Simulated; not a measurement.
# What r²SCAN and CCSD(T) cost for CH7SbSi

CH7SbSi (SMILES C[SiH][SbH3+]) has 10 atoms, and is taken here with a charge of +1 and with spin multiplicity 2. A run at the CCSD(T)/def2-SVP level (93 basis functions) needed 17 s, on 2 threads of an Intel Xeon at 2.7 GHz. Every run below took under a minute.

Neighbour distances include: Si–Sb 2.60 Å, Si–C 1.86 Å, Sb–H 1.68 to 1.69 Å, Si–H 1.49 Å. Single points, computed with an electronic-structure code. Settings: unrestricted; core potential. Hardware for each run: 2 threads of an Intel Xeon at 2.7 GHz.
- PBE0 (def2-TZVPD, 199 functions; also forces): 9.9 s; energy −571.58942 hartree
- MP2 (def2-TZVPP, 221 functions; 10 frozen orbitals): 7.8 s; energy −570.49894 hartree, correlation energy −0.63008 hartree
- CCSD(T) (def2-SVP, 93 functions; 10 frozen orbitals): 17 s; energy −570.12522 hartree, correlation energy −0.41561 hartree

No ratio to PBE0/def2-TZVPD is drawn for MP2/def2-TZVPP or CCSD(T)/def2-SVP, since the runs differ in settings.

Another geometry was used too. Neighbour distances include: Si–Sb 2.67 Å, Si–C 1.90 Å, Sb–H 1.65 to 1.67 Å, Si–H 1.48 Å. Single point, run with an electronic-structure code. Settings: def2-SVP (93 functions); unrestricted; no search from other starts; core potential. r²SCAN-D4 took 3.6 s on 2 threads of an Intel Xeon at 2.7 GHz. Result: energy −571.63325 hartree.

The CCSD(T)/def2-SVP run was launched with `dft run input.yaml --threads 2 --pin off --max-ram 4350MiB --events-out events.jsonl --progress --plain --runs-dir runs`.

Times are wall-clock times, each measured once on a shared host, where other jobs can slow it. The times of the program are those of a development build of December 2026. Unless noted, its times include a search for a lower state from other starts. The results hold for the settings shown, and need not be converged.
